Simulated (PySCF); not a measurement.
# How long does PBE0 take for C5H7OS?

C5H7OS (SMILES C=CC(=C[S-])OC) has 14 atoms, and is taken here with a charge of −1 and with spin multiplicity 1. An NMR calculation at the PBE0/pcSseg-1 level (161 basis functions) took 24 s in PySCF, on 1 thread of an Arm Neoverse V2. Every run below took under a minute.

Neighbour distances: C–S 1.69 Å, C–O 1.40 to 1.41 Å, C–C 1.34 to 1.43 Å, C–H 1.08 to 1.10 Å. NMR calculations, run with PySCF 2.14.0 (with in-house routines). Settings: density fitting. Hardware for each run: 1 thread of an Arm Neoverse V2.
- LDA (pcSseg-1, 161 functions; also field gradients, a triplet excitation and fields on a grid): 25 s; mean C shielding 59.9 ppm, mean H shielding 26.23 ppm, HOMO–LUMO gap 2.63 eV
- KT3 (def2-SVPD, 206 functions): 33 s; mean C shielding 87.6 ppm, mean H shielding 26.85 ppm, HOMO–LUMO gap 2.72 eV
- PBE0 (pcSseg-1, 161 functions; also field gradients, a triplet excitation and fields on a grid): 24 s; mean C shielding 66.1 ppm, mean H shielding 26.80 ppm, HOMO–LUMO gap 4.29 eV

No ratio to LDA/pcSseg-1 is drawn for PBE0/pcSseg-1, since the runs differ in settings.

Each time is the wall time of a single run on a host shared with other jobs, which makes it rough. The results hold for the settings shown, and need not be converged.
